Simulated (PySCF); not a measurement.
# Timings for C5H8OS: LDA, PBE0 and more

C5H8OS (SMILES C#CCCS(C)=O) has 15 atoms, and is taken here as neutral and with spin multiplicity 1. An NMR calculation at the PBE0/pcSseg-1 level (166 basis functions) finished in 20 s in PySCF, on 1 thread of an Arm Neoverse V1. Every run below took under a minute.

Neighbour distances: S–O 1.46 Å, C–S 1.85 to 1.86 Å, C–C 1.20 to 1.52 Å, C–H 1.05 to 1.09 Å. NMR calculations, run with PySCF 2.14.0 (with in-house routines). Settings: density fitting. Hardware for each run: 1 thread of an Arm Neoverse V1.
- LDA (pcSseg-1, 166 functions; also fields on a grid): 31 s; mean C shielding 122.1 ppm, mean H shielding 28.90 ppm, HOMO–LUMO gap 4.91 eV
- LC-ωPBE (def2-SVP, 142 functions; also field gradients): 25 s; mean C shielding 146.1 ppm, mean H shielding 29.74 ppm, HOMO–LUMO gap 12.34 eV
- PBE0 (pcSseg-1, 166 functions; also field gradients): 20 s; mean C shielding 129.3 ppm, mean H shielding 29.37 ppm, HOMO–LUMO gap 7.28 eV

No ratio to LDA/pcSseg-1 is drawn for LC-ωPBE/def2-SVP or PBE0/pcSseg-1, since the runs differ in settings.

Times are wall-clock times, each measured once on a shared host, where other jobs can slow it. The results hold for the settings shown, and need not be converged.
